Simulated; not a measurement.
# How long does CCSD(T) take for C2H6Al?

C2H6Al (SMILES C[CH-][AlH2]) has 9 atoms, and is taken here with a charge of −1 and with spin multiplicity 1. A run at the CCSD(T)/def2-TZVPPD level (224 basis functions) finished in 66 s, on 2 threads of an Arm Neoverse V2. Every run below took under five minutes.

Neighbour distances: Al–C 1.84 Å, C–C 1.51 Å, Al–H 1.63 Å, C–H 1.10 to 1.11 Å. Single points, run with an electronic-structure code. Settings: def2-TZVPPD (224 functions). Hardware for each run: 2 threads of an Arm Neoverse V2.
- PBE-D4: 2.6 s; energy −322.00926 hartree
- r²SCAN-D4: 6.0 s; energy −322.17897 hartree
- B3LYP-D4: 4.0 s; energy −322.30307 hartree
- PBE0-D4: 3.6 s; energy −322.04308 hartree, HOMO–LUMO gap 3.36 eV
- ωB97M-V: 12 s; energy −322.18310 hartree
- CCSD(T) (7 frozen orbitals): 66 s; energy −321.64274 hartree, correlation energy −0.52231 hartree

On like hardware and at like settings, r²SCAN-D4 took about 2.3 times as long as PBE-D4, ωB97M-V about 4.6 times and CCSD(T) about 25 times. The highest filled level lies above zero in at least one run, where the extra charge is then held only by the finite basis.

The CCSD(T) run was launched with `dft run in.yaml --threads 2 --pin off --events-out ev --progress --plain --max-ram 4352MiB`.

Times are wall-clock times, each measured once on a shared host, where other jobs can slow it. The program was a development build of December 2026, and later builds may differ in speed. Unless noted, its times include a search for a lower state from other starts. Results belong to these settings; their convergence is not shown here.
